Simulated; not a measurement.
# What PBE and r²SCAN cost for Mg2Si

The system is a periodic cell of composition Mg2Si. A run at the r²SCAN level (96 atoms, 1×1×1 k mesh) needed 2.0 min, on 7 threads of an Arm Neoverse V2. Every run below took under five minutes.

Cell: 96 atoms, space group P1, edges of 12.649 Å, angles of 90°, 21.08 Å³ per atom. Single points with forces, populations and analysis of states, run with an electronic-structure code. Settings: a 1×1×1 k mesh; no spin polarisation. Each one ran with 7 threads of an Arm Neoverse V2.

| Method | Basis | Gap (eV) | Largest force (eV/Å) | Wall time |
| --- | --- | --- | --- | --- |
| PBE | PAW, 420 eV | 0.03 | 4.586 | 71 s |
| r²SCAN | PAW, 500 eV | 0.12 | 4.862 | 2.0 min |

No ratio is drawn from the two times, since the runs differ in settings. The forces show that the atoms are well away from equilibrium.

The r²SCAN run was launched with `dft run in.yaml --threads 7 --pin off --max-ram 13300MiB --runs-dir r --events-out ev --progress --plain`.

Times are wall-clock times, each measured once on a shared host, where other jobs can slow it. The program was a development build of December 2026, and later builds may differ in speed. Gaps are read on the k mesh, which can miss the band edges. The results hold for the settings shown, and need not be converged.
